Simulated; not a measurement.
# AlP2H: results and run times by method

AlP2H has 4 atoms, and is taken here as neutral and with spin multiplicity 5, which need not be its ground state. A run at the CCSDT(Q)/cc-pVDZ level (59 basis functions) finished in 96 s, on 1 thread of an Arm Neoverse V2. Every run below took under five minutes.

Neighbour distances: P–P 2.13 Å, Al–P 2.26 Å, Al–H 1.57 Å. Single points, computed with an electronic-structure code. Each one ran with 1 thread of an Arm Neoverse V2.

| Method | Basis | Energy (hartree) | Correlation energy (hartree) | Dipole (D) | Wall time | Notes |
| --- | --- | --- | --- | --- | --- | --- |
| PBE | cc-pVDZ (59 functions) | −925.09942 | – | – | 12 s | unrestricted |
| revPBE | cc-pVDZ (59 functions) | −925.37363 | – | – | 12 s | unrestricted |
| r²SCAN | cc-pVDZ (59 functions) | −925.47652 | – | 1.66 | 27 s | unrestricted; also forces |
| HF | cc-pVDZ (59 functions) | −923.83175 | – | – | 2.4 s | unrestricted |
| B3LYP | cc-pVDZ (59 functions) | −925.59608 | – | – | 7.0 s | unrestricted |
| PBE0 | cc-pVDZ (59 functions) | −925.18278 | – | 1.68 | 7.5 s | unrestricted; also forces |
| ωB97M-V | cc-pVDZ (59 functions) | −925.48078 | – | 1.74 | 37 s | unrestricted; also forces |
| B2PLYP | cc-pVDZ (59 functions) | −925.15667 | – | – | 8.0 s | 15 frozen orbitals; unrestricted |
| MP2 | STO-3G (28 functions) | −913.25196 | −0.06750 | – | 1.1 s | 15 frozen orbitals; restricted open-shell |
| RPA@PBE | cc-pVDZ (59 functions) | −924.24932 | −0.44080 | – | 19 s | 15 frozen orbitals; unrestricted |
| CCSD(T) | cc-pVDZ (59 functions) | −925.96630 | −0.28123 | – | 19 s | 15 frozen orbitals; unrestricted; scalar-relativistic |
| BCCD(T) | cc-pVDZ (59 functions) | −924.11283 | −0.28108 | – | 19 s | 15 frozen orbitals; unrestricted |
| CCSDT(Q) | cc-pVDZ (59 functions) | −924.11556 | −0.28381 | – | 96 s | 15 frozen orbitals; unrestricted |

No ratio to PBE/cc-pVDZ is drawn for the higher levels, because of different settings or searches for a lower state.

The CCSDT(Q)/cc-pVDZ run was launched with `dft run in.yaml --threads 1 --pin off --events-out ev --progress --plain --max-ram 2393MiB`.

Times are wall-clock times, each measured once on a host shared with other jobs, which makes it rough. The program was a development build of December 2026, and later builds may differ in speed. Unless noted, its times include a search for a lower state from other starts. The results hold for the settings shown, and need not be converged.
